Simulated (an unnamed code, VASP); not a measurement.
# How long does HSE06 take for B31C2N31?

The system is a supercell of composition B31C2N31. A run at the HSE06 level (64 atoms, 1×1×1 k mesh) finished in 14 min in VASP, with 1 MPI rank on an AMD EPYC 7R13 (Zen 3).

Starting cell: 64 atoms, edges of 9.992, 9.992 and 6.077 Å, angles of 90°, 90° and 120°, 8.21 Å³ per atom. Relaxation of the atoms, run with the unnamed code. Settings: plane waves to 520 eV with PAW; a 2×2×2 k mesh; spin-polarised; total moment held; PBE-D3(BJ). Result: gap 2.32 eV, net moment 2.00 μB.

Cell: 64 atoms, edges of 9.992, 9.992 and 6.077 Å, angles of 90°, 90° and 120°, 8.21 Å³ per atom. Its atoms' positions may differ from those above. Single point with forces, stress and fields on a grid, run with VASP 6.6.1. Settings: plane waves to 520 eV with PAW (B, C, N); a 1×1×1 k mesh; no spin polarisation. HSE06 (PRECFOCK = Fast) took 14 min with 1 MPI rank on an AMD EPYC 7R13 (Zen 3). Result: gap 4.10 eV, pressure 2.9 GPa, largest force 0.562 eV/Å.

The forces show that the atoms are well away from equilibrium. The time of HSE06 includes a first step with PBE, which took 4.0 min. A busy host probably lengthened the run of HSE06.

Each step of the HSE06 run was launched with `mpirun -np 1 vasp_gam > vasp.out`.

Each time is the wall time of a single run on a shared host, where other jobs can slow it. The unnamed code was a development build of December 2026. Gaps lie between the cell's highest filled and lowest empty level on the k mesh. The 1×1×1 mesh is coarse, and a denser one would cost more. Results belong to these settings; their convergence is not shown here.
